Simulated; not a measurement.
# Timings for Cu11: PBE and r²SCAN

The system is a slab of composition Cu11. A relaxation of the atoms at the r²SCAN level (11 atoms, 15×15×1 k mesh) took 86 s, on 8 threads of an Intel Xeon Platinum 8375C (Ice Lake).

Starting cell: 11 atoms, edges of 2.556, 2.556 and 32.075 Å, angles of 90°. Relaxations of the atoms, run with an electronic-structure code. Further output: fields on a grid. Settings: a 15×15×1 k mesh; no spin polarisation. Each run used 8 threads of an Intel Xeon Platinum 8375C (Ice Lake).

| Method | Basis | Gap (eV) | Wall time |
| --- | --- | --- | --- |
| PBE | PAW, 420 eV | none | 27 s |
| r²SCAN | PAW, 500 eV | none | 86 s |

No cost ratio is given, since the runs differ in settings.

The r²SCAN run was launched with `dft run input.yaml --threads 8 --pin off --max-ram 20480MiB --backend cpu --events-out ev --progress --plain --runs-dir out`.

Each time is the wall time of a single run on a shared host, where other jobs can slow it. The times of the program are those of a development build of December 2026. The results hold for the settings shown, and need not be converged.
